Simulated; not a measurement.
# Timings for Yb3BP3: PBE and r²SCAN

The system is a crystal of composition Yb3BP3. A run at the r²SCAN level (7 atoms, 8×8×8 k mesh) needed 3.3 min, on 1 thread of an Arm Neoverse V2. Every run below took under five minutes.

Cell: 7 atoms, space group Pm-3m, edges of 5.445 Å, angles of 90°, 23.06 Å³ per atom. Single points with forces and stress, computed with an electronic-structure code. Settings: no spin polarisation. Each run used 1 thread of an Arm Neoverse V2.
- PBE (plane waves to 420 eV with PAW; 4×4×4 mesh): 6.7 s; no gap, pressure 0.0 GPa
- r²SCAN (plane waves to 500 eV with PAW; 8×8×8 mesh; also bands on a path, DOS, Bader charges, populations and fields on a grid): 3.3 min; no gap, pressure −0.4 GPa

No cost ratio is given, since the runs differ in settings.

The r²SCAN run was launched with `dft run input.yaml --threads 1 --pin off --max-ram 2048MiB --backend cpu --events-out ev --progress --plain --runs-dir out`.

Each time is the wall time of a single run on a shared host, where other jobs can slow it. The times of the program are those of a development build of December 2026. Results belong to these settings; their convergence is not shown here.
